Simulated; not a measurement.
# What PBE and PBE0 cost for WNH2O3

WNH2O3 has 7 atoms, and is taken here with a charge of −1 and with spin multiplicity 3, which need not be its ground state. A run at the PBE0-D4/def2-TZVPD level (218 basis functions) finished in 17 s, on 4 threads of an Arm Neoverse V2. Every run below took under a minute.

Neighbour distances: W–O 1.77 to 1.78 Å, W–N 2.02 Å, N–H 1.02 Å. Single points, run with an electronic-structure code. Settings: def2-TZVPD (218 functions); unrestricted; no search from other starts; core potential. Hardware for each run: 4 threads of an Arm Neoverse V2.

| Method | Energy (hartree) | Wall time | Notes |
| --- | --- | --- | --- |
| PBE-D4 | −348.74240 | 15 s | started from an earlier run |
| r²SCAN-D4 | −348.86937 | 25 s | started from an earlier run |
| PBE0-D4 | −348.63929 | 17 s |  |

No ratio to PBE-D4 is drawn for r²SCAN-D4 or PBE0-D4, because of different settings or a start from an earlier run. The highest filled level lies above zero in at least one run, where the extra charge is then held only by the finite basis.

The PBE0-D4 run was launched with `dft run in.yaml --threads 4 --pin off --events-out ev --progress --plain --max-ram 3916MiB`.

Each time is the wall time of a single run on a shared host, where other jobs can slow it. The program was a development build of December 2026, and later builds may differ in speed. The results hold for the settings shown, and need not be converged.
